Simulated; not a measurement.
The cost of calculations on Ge2F4

Ge2F4 (SMILES [F][Ge][F].[F][Ge][F]) has 6 atoms, and is taken here as neutral and with spin multiplicity 1. A run at the MP2/def2-TZVPD level (268 basis functions) took 64 s, on 1 thread of an Intel Xeon at 2.5 GHz (Skylake/Cascade Lake). Every run below took under five minutes.

Neighbour distances: Ge–F 1.80 to 1.94 Å. No bond of normal length joins GeF2 and GeF2, which come within 2.51 Å. Single points, run with an electronic-structure code. Hardware for each run: 1 thread of an Intel Xeon at 2.5 GHz (Skylake/Cascade Lake).

Method            Basis                       Energy (hartree)  Correlation energy (hartree)  Wall time  Notes
PBE-D3(BJ)        def2-SVP (120 functions)    −4551.71012       –                             5.7 s
RPBE-D3(BJ)       def2-SVP (120 functions)    −4552.47765       –                             6.3 s
HF                def2-SVP (120 functions)    −4547.77055       –                             13 s
B3LYP-D3(BJ)-ATM  def2-SVP (120 functions)    −4552.79315       –                             11 s
revPBE0           def2-SVP (120 functions)    −4552.19181       –                             13 s
ωB97X             def2-SVP (120 functions)    −4552.69066       –                             32 s
MP2               def2-TZVPD (268 functions)  −4550.30584       −1.48788                      64 s       22 frozen orbitals

With matching settings and hardware, B3LYP-D3(BJ)-ATM/def2-SVP took about 1.9 times as long as PBE-D3(BJ)/def2-SVP. No ratio to PBE-D3(BJ)/def2-SVP is drawn for revPBE0/def2-SVP, ωB97X/def2-SVP or MP2/def2-TZVPD, because of different settings or possibly different loads on the hosts. A busy host probably lengthened the runs of HF/def2-SVP and ωB97X/def2-SVP.

The MP2/def2-TZVPD run was launched with:
    dft run molecule.yaml --threads 1 --pin off --max-ram 2610MiB --events-out events.jsonl --progress --plain --runs-dir runs

Times are wall-clock times, each measured once on a shared host, where other jobs can slow it. The times of the program are those of a development build of December 2026. Unless noted, its times include a search for a lower state from other starts. The results hold for the settings shown, and need not be converged.
